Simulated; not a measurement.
# PtTl2Cl6: results and run times by method

The system is a periodic cell of composition PtTl2Cl6. A relaxation of cell and atoms at the r²SCAN+rVV10 level (9 atoms, 6×4×4 k mesh) finished in 3.2 min, on 4 threads of an Arm Neoverse V2. Every run below took under five minutes.

Starting cell: 9 atoms, space group P-1, edges of 5.321, 7.372 and 7.236 Å, angles of 69.3°, 75.6° and 69.8°, 27.39 Å³ per atom. Relaxation of cell and atoms, computed with an electronic-structure code. Settings: plane waves to 500 eV with PAW; a 6×4×4 k mesh; no spin polarisation. r²SCAN+rVV10 took 3.2 min on 4 threads of an Arm Neoverse V2. Result: relaxed volume 26.13 Å³/atom, no gap.

Starting cell: 9 atoms, space group P-1, edges of 4.647, 6.317 and 8.641 Å, angles of 76.7°, 85.4° and 74°, 26.36 Å³ per atom. Relaxation of cell and atoms, computed with an electronic-structure code. Settings: plane waves to 420 eV with PAW; a 6×4×4 k mesh; no spin polarisation. PBEsol took 3.3 min on 4 threads of an Arm Neoverse V2. Result: relaxed volume 27.39 Å³/atom, no gap.

The r²SCAN+rVV10 run was launched with `dft run input.yaml --threads 4 --pin off --max-ram 4608MiB --backend cpu --events-out ev --progress --plain --runs-dir out`.

Each time is the wall time of a single run on a shared host, where other jobs can slow it. The times of the program are those of a development build of December 2026. The results hold for the settings shown, and need not be converged.
